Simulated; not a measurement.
# Pb3O2 at 2 levels of theory: results, times and hardware

Pb3O2 has 5 atoms, and is taken here with a charge of +1 and with spin multiplicity 4, which need not be its ground state. A geometry optimisation at the PBE0-D4/def2-SVP level (106 basis functions) finished in 1.8 min, on 4 threads of an Arm Neoverse V2. Every run below took under five minutes.

Neighbour distances at the start: Pb–Pb 3.36 Å, Pb–O 2.09 to 2.26 Å. Geometry optimisation, run with an electronic-structure code. Settings: def2-SVP (106 functions); unrestricted; no search from other starts; core potential. PBE0-D4 took 1.8 min on 4 threads of an Arm Neoverse V2. Result: energy −728.58298 hartree.

The geometry is the same as at the start above. Single point with forces, computed with an electronic-structure code. Settings: def2-SVP (106 functions); unrestricted; core potential. r²SCANh took 2.0 min on 4 threads of an Arm Neoverse V2. Result: energy −728.81015 hartree.

The PBE0-D4 run was launched with `dft run in.yaml --threads 4 --pin off --events-out ev --progress --plain --max-ram 4787MiB`.

Times are wall-clock times, each measured once on a shared host, where other jobs can slow it. The times of the program are those of a development build of December 2026. Unless noted, its times include a search for a lower state from other starts. The results hold for the settings shown, and need not be converged.
